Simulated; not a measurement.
# What PBE and r²SCAN cost for Na5As4

The system is a crystal of composition Na5As4. A relaxation of cell and atoms at the r²SCAN level (9 atoms, 10×10×4 k mesh) needed 6.8 min, on 4 threads of an Arm Neoverse N1. Every run below took under ten minutes.

Starting cell: 9 atoms, space group C2/m, edges of 5.768, 5.768 and 9.612 Å, angles of 108.6°, 108.6° and 47.8°, 24.65 Å³ per atom. Relaxations of cell and atoms, run with an electronic-structure code. Settings: a 10×10×4 k mesh; no spin polarisation.

| Method | Basis | Relaxed volume (Å³/atom) | Gap (eV) | Wall time | Hardware |
| --- | --- | --- | --- | --- | --- |
| PBE | PAW, 420 eV | 24.71 | none | 2.9 min | 1 thread, Intel Xeon 6975P-C (Granite Rapids) |
| r²SCAN | PAW, 500 eV | 23.92 | none | 6.8 min | 4 threads, Arm Neoverse N1 |

No ratio is drawn from the two times, since the runs differ in hardware and settings.

The r²SCAN run was launched with `dft run input.yaml --threads 4 --pin off --max-ram 8192MiB --backend cpu --events-out ev --progress --plain --runs-dir out`.

Each time is the wall time of a single run on a shared host, where other jobs can slow it. The program was a development build of December 2026, and later builds may differ in speed. Results belong to these settings; their convergence is not shown here.
